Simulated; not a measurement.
# How long does B3LYP take for MnHg7Te7Br2?

MnHg7Te7Br2 has 17 atoms, and is taken here as neutral and with spin multiplicity 6, which need not be its ground state. A run at the B3LYP-D4/def2-SVP level (501 basis functions) finished in 11 s, on one NVIDIA H100 GPU and 2 threads of an AMD EPYC 7R13 (Zen 3), building on an earlier run. Every run below took under a minute.

Neighbour distances: Hg–Te 2.63 to 3.02 Å, Hg–Br 2.51 to 3.15 Å, Mn–Hg 3.26 to 3.31 Å, Mn–Te 2.68 to 2.86 Å. Single points, run with an electronic-structure code. Settings: def2-SVP (501 functions); unrestricted; no search from other starts; density fitting; core potential; started from an earlier run. Each one ran with one NVIDIA H100 GPU and 2 threads of an AMD EPYC 7R13 (Zen 3).
- PBE-D4 (also forces): 16 s; energy −9248.96220 hartree, dipole 6.64 D
- r²SCAN-D4: 14 s; energy −9250.91642 hartree
- B3LYP-D4: 11 s; energy −9250.84099 hartree
- PBE0-D4: 19 s; energy −9249.01532 hartree

No ratio to PBE-D4 is drawn for r²SCAN-D4, B3LYP-D4 or PBE0-D4, since the runs differ in settings.

The B3LYP-D4 run was launched with `dft run in.yaml --threads 2 --pin off --events-out ev --progress --plain --max-ram 32768MiB --backend cuda --devices 0, --max-vram 18GiB`.

Times are wall-clock times, each measured once on a host shared with other jobs, which makes it rough. Other jobs may have used the GPU too. The times of the program are those of a development build of December 2026. The results hold for the settings shown, and need not be converged.
